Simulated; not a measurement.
What r²SCAN and CCSD(T) cost for C4H6OSeSi

C4H6OSeSi (SMILES Oc1cc[se]c1[SiH3]) has 13 atoms, and is taken here as neutral and with spin multiplicity 1. A run at the CCSD(T)/def2-SVP level (150 basis functions) needed 98 s, on 2 threads of an Arm Neoverse V1.

Neighbour distances include: C–Se 1.86 to 1.88 Å, Si–C 1.85 Å, C–O 1.35 Å, C–C 1.37 to 1.43 Å. Single points, run with an electronic-structure code. Each one ran with 2 threads of an Arm Neoverse V1.

Method   Basis                       Energy (hartree)  Correlation energy (hartree)  HOMO–LUMO gap (eV)  Dipole (D)  Wall time  Notes
PBE0     def2-SVPD (216 functions)   −2921.07762       –                             5.38                0.24        18 s       also forces
MP2      def2-TZVPP (329 functions)  −2919.94510       −1.27286                      –                   –           27 s       19 frozen orbitals
CCSD(T)  def2-SVP (150 functions)    −2919.13432       −1.12705                      –                   –           98 s       19 frozen orbitals

No ratio to PBE0/def2-SVPD is drawn for MP2/def2-TZVPP or CCSD(T)/def2-SVP, since the runs differ in settings.

Another geometry was used too. Neighbour distances include: C–Se 1.85 to 1.88 Å, Si–C 1.88 Å, C–O 1.36 Å, C–C 1.35 to 1.42 Å. Single point, run with an electronic-structure code. Settings: def2-SVP (150 functions); no search from other starts. r²SCAN-D4 took 5.4 s on 2 threads of an Arm Neoverse V1. Result: energy −2921.57054 hartree, HOMO–LUMO gap 4.03 eV.

The CCSD(T)/def2-SVP run was launched with:
    dft run input.yaml --threads 2 --pin off --max-ram 5220MiB --events-out events.jsonl --progress --plain --runs-dir runs

Times are wall-clock times, each measured once on a shared host, where other jobs can slow it. The times of the program are those of a development build of December 2026. Unless noted, its times include a search for a lower state from other starts. The results hold for the settings shown, and need not be converged.
